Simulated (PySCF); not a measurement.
# Timings for C3H5BF2Si: KT3 and PBE0

C3H5BF2Si (SMILES CC#C[SiH2]B(F)F) has 12 atoms, and is taken here as neutral and with spin multiplicity 1. An NMR calculation at the PBE0/pcSseg-1 level (151 basis functions) took 14 s in PySCF, on 1 thread of an Arm Neoverse V2.

Neighbour distances include: Si–C 1.83 Å, B–Si 2.03 Å, B–F 1.32 Å, C–C 1.22 to 1.45 Å. NMR calculations, run with PySCF 2.14.0 (with in-house routines). Settings: density fitting. Hardware for each run: 1 thread of an Arm Neoverse V2.
- KT3 (pcSseg-2, 329 functions): 60 s; mean C shielding 120.6 ppm, mean H shielding 28.44 ppm, HOMO–LUMO gap 4.54 eV
- PBE0 (pcSseg-1, 151 functions; continuum solvent, dimethylsulfoxide): 14 s; mean C shielding 118.2 ppm, mean H shielding 28.31 ppm, HOMO–LUMO gap 6.71 eV

No cost ratio is given, since the runs differ in settings.

Times are wall-clock times, each measured once on a host shared with other jobs, which makes it rough. The results hold for the settings shown, and need not be converged.
